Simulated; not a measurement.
# What LC-ωPBE and revPBE0 cost for ZnSiH4

ZnSiH4 has 6 atoms, and is taken here as neutral and with spin multiplicity 3, which need not be its ground state. A run at the revPBE0-D3(BJ)/def2-TZVPD level (130 basis functions) finished in 98 s, on 2 threads of an Arm Neoverse V2. Every run below took under five minutes.

Neighbour distances: Si–H 1.48 to 1.49 Å. No bond of normal length joins SiH4 and Zn, which come within 3.60 Å. Single points with forces, run with an electronic-structure code. Settings: unrestricted. Each run used 2 threads of an Arm Neoverse V2.
- LC-ωPBE (def2-mTZVP, 67 functions): 4.0 s; energy −2070.77505 hartree, dipole 2.15 D
- revPBE0-D3(BJ) (def2-TZVPD, 130 functions): 98 s; energy −2070.96354 hartree, dipole 0.37 D

No cost ratio is given, since the runs differ in settings.

The revPBE0-D3(BJ)/def2-TZVPD run was launched with `dft run in.yaml --threads 2 --pin off --events-out ev --progress --plain --max-ram 4352MiB`.

Each time is the wall time of a single run on a host shared with other jobs, which makes it rough. The times of the program are those of a development build of December 2026. Unless noted, its times include a search for a lower state from other starts. Results belong to these settings; their convergence is not shown here.
